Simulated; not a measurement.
Timings for BSi2HS: HF and r²SCAN

BSi2HS (SMILES [Si]=[SiH]B=S) has 5 atoms, and is taken here as neutral and with spin multiplicity 1. A run at the r²SCAN-D4/def2-SVP level (73 basis functions) finished in 0.89 s, on 1 thread of an Intel Xeon 6975P-C (Granite Rapids). Every run below took under ten seconds.

Neighbour distances: Si–Si 2.20 Å, B–S 1.62 Å, B–Si 1.90 Å, Si–H 1.49 Å. Single points, computed with an electronic-structure code. Each run used 1 thread of an Intel Xeon 6975P-C (Granite Rapids).

Method     Basis                    Energy (hartree)  Wall time  Notes
r²SCAN-D4  def2-SVP (73 functions)  −1002.13148       0.89 s     no search from other starts
HF         STO-3G (33 functions)    −989.19395        0.14 s

No ratio is drawn from the two times, since the runs differ in settings.

The r²SCAN-D4/def2-SVP run was launched with:
    dft run input.yaml --threads 1 --pin off --max-ram 2610MiB --events-out events.jsonl --progress --plain --runs-dir runs

Times are wall-clock times, each measured once on a host shared with other jobs, which makes it rough. The program was a development build of December 2026, and later builds may differ in speed. Unless noted, its times include a search for a lower state from other starts. Results belong to these settings; their convergence is not shown here.
